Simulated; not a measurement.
# C2H2Cl2F2: results and run times by method

C2H2Cl2F2 (SMILES FC(F)(Cl)CCl) has 8 atoms, and is taken here as neutral and with spin multiplicity 1. A geometry optimisation at the B3LYP-D4/def2-TZVPP level (236 basis functions) took 2.7 min, on 4 threads of an Intel Xeon at 2.5 GHz (Skylake/Cascade Lake).

Neighbour distances at the start: C–Cl 1.78 to 1.79 Å, C–F 1.35 to 1.36 Å, C–C 1.53 Å, C–H 1.11 Å. Geometry optimisations, computed with an electronic-structure code.
- LDA (def2-SVP, 102 functions): 2.8 s on 4 threads of an Intel Xeon Platinum 8488C (Sapphire Rapids); energy −1192.05574 hartree, dipole 1.60 D
- r²SCAN-D4 (def2-TZVPP, 236 functions): 3.4 min on 4 threads of an Intel Xeon at 2.5 GHz (Skylake/Cascade Lake); energy −1197.46839 hartree, dipole 1.73 D
- HF (6-31G*, 102 functions): 6.0 s on 4 threads of an Intel Xeon Platinum 8488C (Sapphire Rapids); energy −1194.73365 hartree, dipole 1.92 D
- B3LYP-D4 (def2-TZVPP, 236 functions): 2.7 min on 4 threads of an Intel Xeon at 2.5 GHz (Skylake/Cascade Lake); energy −1197.68905 hartree, dipole 1.69 D
- PBE0-D4 (def2-TZVPP, 236 functions): 1.7 min on 4 threads of an Intel Xeon at 2.5 GHz (Skylake/Cascade Lake); energy −1197.07576 hartree, dipole 1.68 D

No ratio to LDA/def2-SVP is drawn for r²SCAN-D4/def2-TZVPP, B3LYP-D4/def2-TZVPP or PBE0-D4/def2-TZVPP, since the runs differ in hardware and settings.

The B3LYP-D4/def2-TZVPP run was launched with `dft run input.yaml --threads 4 --pin off --max-ram 10240MiB --backend cpu --events-out ev --progress --plain --runs-dir out`.

Times are wall-clock times, each measured once on a shared host, where other jobs can slow it. The times of the program are those of a development build of December 2026. Unless noted, its times include a search for a lower state from other starts. Results belong to these settings; their convergence is not shown here.
